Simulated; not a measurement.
What HF and r²SCAN cost for B2H2S

B2H2S (SMILES B#SB) has 5 atoms, and is taken here as neutral and with spin multiplicity 1. A run at the r²SCAN-D4/def2-SVP level (56 basis functions) took 0.59 s, on 2 threads of an Intel Xeon Platinum 8488C (Sapphire Rapids). Every run below took under ten seconds.

Neighbour distances: B–S 1.71 to 1.77 Å, B–H 1.17 Å. Single points, computed with an electronic-structure code. Each one ran with 2 threads of an Intel Xeon Platinum 8488C (Sapphire Rapids).

Method     Basis                    Energy (hartree)  Wall time  Notes
r²SCAN-D4  def2-SVP (56 functions)  −448.76061        0.59 s     no search from other starts
HF         STO-3G (21 functions)    −442.97025        0.10 s

No ratio is drawn from the two times, since the runs differ in settings.

The r²SCAN-D4/def2-SVP run was launched with:
    dft run input.yaml --threads 2 --pin off --max-ram 4350MiB --events-out events.jsonl --progress --plain --runs-dir runs

Times are wall-clock times, each measured once on a host shared with other jobs, which makes it rough. The times of the program are those of a development build of December 2026. Unless noted, its times include a search for a lower state from other starts. Results belong to these settings; their convergence is not shown here.
